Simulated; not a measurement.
# Timings for C2H6BClS: PBE, CCSD(T) and more

C2H6BClS (SMILES CC(Cl)BS) has 11 atoms, and is taken here as neutral and with spin multiplicity 1. A run at the CCSD(T)/def2-TZVPP level (261 basis functions) took 78 s, on 4 threads of an Intel Xeon Platinum 8375C (Ice Lake). Every run below took under five minutes.

Neighbour distances include: C–Cl 1.82 Å, B–S 1.77 Å, C–C 1.51 Å, B–C 1.58 Å. Single points, run with an electronic-structure code. Each one ran with 4 threads of an Intel Xeon Platinum 8375C (Ice Lake).

| Method | Basis | Energy (hartree) | Correlation energy (hartree) | HOMO–LUMO gap (eV) | Dipole (D) | Wall time | Notes |
| --- | --- | --- | --- | --- | --- | --- | --- |
| PBE-D4 | def2-TZVPP (261 functions) | −962.65222 | – | 4.58 | 2.16 | 2.2 s | also forces |
| r²SCAN-D4 | def2-TZVPP (261 functions) | −963.03591 | – | 5.13 | 2.26 | 3.7 s | also forces |
| PBE0-D4 | def2-TZVPP (261 functions) | −962.74211 | – | 6.80 | – | 2.6 s |  |
| ωB97M-V | def2-TZVPP (261 functions) | −963.05334 | – | 10.99 | 2.21 | 8.5 s | also forces |
| ωB97X-V | def2-TZVPP (261 functions) | −963.00332 | – | 11.34 | – | 6.0 s |  |
| B2PLYP | def2-TZVPP (261 functions) | −962.79706 | – | – | – | 4.8 s | 13 frozen orbitals |
| MP2 | def2-QZVPP (491 functions) | −961.94391 | −0.88120 | – | – | 18 s | 13 frozen orbitals |
| CCSD(T) | def2-TZVPP (261 functions) | −961.95246 | −0.91824 | – | – | 78 s | 13 frozen orbitals |

With matching settings and hardware, r²SCAN-D4/def2-TZVPP took about 1.7 times as long as PBE-D4/def2-TZVPP, and ωB97M-V/def2-TZVPP about 3.9 times. No ratio to PBE-D4/def2-TZVPP is drawn for the other higher levels, since the runs differ in settings.

The CCSD(T)/def2-TZVPP run was launched with `dft run in.yaml --threads 4 --pin off --events-out ev --progress --plain --max-ram 10444MiB`.

Times are wall-clock times, each measured once on a host shared with other jobs, which makes it rough. The times of the program are those of a development build of December 2026. Unless noted, its times include a search for a lower state from other starts. Results belong to these settings; their convergence is not shown here.
